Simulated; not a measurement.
Si4H11F: results and run times by method

Si4H11F has 16 atoms, and is taken here as neutral and with spin multiplicity 1. A run at the CCSD(T)/def2-TZVPP level (353 basis functions) finished in 3.9 s, on one NVIDIA H100 GPU and 4 threads of an AMD EPYC 7R13 (Zen 3). Every run below took under ten seconds.

Neighbour distances: Si–Si 2.34 to 2.60 Å, Si–F 1.95 Å, Si–H 1.48 to 1.50 Å. No bond of normal length joins Si4H10F and H, which come within 1.20 Å. The geometry comes from a search for a transition state. Single points, run with an electronic-structure code.

Method     Basis                       Energy (hartree)  Correlation energy (hartree)  HOMO–LUMO gap (eV)  Wall time  Hardware                                            Notes
BLYP-D4    def2-TZVPP (353 functions)  −1264.42653       –                             –                   1.6 s      1 × NVIDIA H100 + 4 threads, AMD EPYC 7R13 (Zen 3)
PBE-D4     def2-TZVPP (353 functions)  −1263.74626       –                             –                   1.7 s      1 × NVIDIA H100 + 4 threads, AMD EPYC 7R13 (Zen 3)
B97M-V     def2-TZVPP (353 functions)  −1264.10996       –                             –                   2.0 s      1 × NVIDIA H100 + 4 threads, AMD EPYC 7R13 (Zen 3)
r²SCAN-D4  def2-TZVPP (353 functions)  −1264.29584       –                             –                   1.6 s      1 × NVIDIA H100 + 4 threads, AMD EPYC 7R13 (Zen 3)
HF         STO-3G (52 functions)       −1246.68189       –                             –                   0.25 s     4 threads, AMD EPYC 7R13 (Zen 3)
B3LYP-D4   def2-TZVPP (353 functions)  −1264.55954       –                             –                   1.6 s      1 × NVIDIA H100 + 4 threads, AMD EPYC 7R13 (Zen 3)
PBE0-D4    def2-TZVPP (353 functions)  −1263.86220       –                             6.29                1.7 s      1 × NVIDIA H100 + 4 threads, AMD EPYC 7R13 (Zen 3)
ωB97M-V    def2-TZVPP (353 functions)  −1264.28774       –                             –                   2.2 s      1 × NVIDIA H100 + 4 threads, AMD EPYC 7R13 (Zen 3)
B2PLYP     def2-TZVPP (353 functions)  −1263.88310       –                             –                   2.4 s      1 × NVIDIA H100 + 4 threads, AMD EPYC 7R13 (Zen 3)  21 frozen orbitals
MP2        def2-QZVPP (667 functions)  −1262.47877       −0.88141                      –                   3.0 s      1 × NVIDIA H100 + 4 threads, AMD EPYC 7R13 (Zen 3)  21 frozen orbitals
RPA@PBE    def2-TZVPP (353 functions)  −1262.96625       −1.50068                      –                   2.5 s      1 × NVIDIA H100 + 4 threads, AMD EPYC 7R13 (Zen 3)  21 frozen orbitals
CCSD(T)    def2-TZVPP (353 functions)  −1262.48958       −0.93282                      –                   3.9 s      1 × NVIDIA H100 + 4 threads, AMD EPYC 7R13 (Zen 3)  21 frozen orbitals

No ratio to PBE-D4/def2-TZVPP is drawn for the higher levels, because of different settings or a GPU on a shared host.

The CCSD(T)/def2-TZVPP run was launched with:
    dft run in.yaml --threads 4 --pin off --events-out ev --progress --plain --max-ram 63488MiB --backend cuda --devices 0, --max-vram 37GiB

Times are wall-clock times, each measured once on a host shared with other jobs, which makes it rough. Other jobs may have used the GPU too. The times of the program are those of a development build of December 2026. Unless noted, its times include a search for a lower state from other starts. The results hold for the settings shown, and need not be converged.
